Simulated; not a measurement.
# The cost of calculations on C2H10OSi

C2H10OSi has 14 atoms, and is taken here as neutral and with spin multiplicity 1. A run at the CCSD(T)/def2-TZVPP level (275 basis functions) took 91 s, on 8 threads of an Arm Neoverse V2.

Neighbour distances include: Si–O 1.88 Å, Si–C 1.88 to 2.21 Å, Si–H 1.49 to 1.51 Å, O–H 0.97 to 1.10 Å. The geometry comes from a search for a transition state. Single points, run with an electronic-structure code. Each run used 8 threads of an Arm Neoverse V2.

| Method | Basis | Energy (hartree) | Correlation energy (hartree) | HOMO–LUMO gap (eV) | Wall time | Notes |
| --- | --- | --- | --- | --- | --- | --- |
| LDA | def2-TZVPP (275 functions) | −444.46352 | – | – | 0.80 s |  |
| PBE-D4 | def2-TZVPP (275 functions) | −446.61870 | – | – | 1.1 s |  |
| B97M-V | def2-TZVPP (275 functions) | −446.86548 | – | – | 4.6 s |  |
| r²SCAN-D4 | def2-TZVPP (275 functions) | −446.84966 | – | – | 2.4 s |  |
| HF | STO-3G (34 functions) | −439.93210 | – | – | 0.10 s |  |
| B3LYP-D4 | def2-TZVPP (275 functions) | −447.00886 | – | – | 1.4 s |  |
| PBE0-D4 | def2-TZVPP (275 functions) | −446.66272 | – | 7.42 | 1.7 s |  |
| ωB97M-V | def2-TZVPP (275 functions) | −446.84954 | – | – | 4.4 s |  |
| PBE-QIDH | def2-TZVPP (275 functions) | −446.55069 | – | – | 3.0 s | 8 frozen orbitals |
| MP2 | def2-QZVPP (541 functions) | −446.19786 | −0.84051 | – | 14 s | 8 frozen orbitals |
| RPA@PBE | def2-TZVPP (275 functions) | −446.61970 | −1.33015 | – | 3.1 s | 8 frozen orbitals |
| CCSD(T) | def2-TZVPP (275 functions) | −446.20541 | −0.86504 | – | 91 s | 8 frozen orbitals |

On like hardware and at like settings, PBE-QIDH/def2-TZVPP took about 2.6 times as long as PBE-D4/def2-TZVPP, RPA@PBE/def2-TZVPP about 2.7 times and CCSD(T)/def2-TZVPP about 79 times. No ratio to PBE-D4/def2-TZVPP is drawn for MP2/def2-QZVPP, since the runs differ in settings.

The CCSD(T)/def2-TZVPP run was launched with `dft run in.yaml --threads 8 --pin off --events-out ev --progress --plain --max-ram 19148MiB`.

Times are wall-clock times, each measured once on a shared host, where other jobs can slow it. The times of the program are those of a development build of December 2026. Unless noted, its times include a search for a lower state from other starts. Results belong to these settings; their convergence is not shown here.
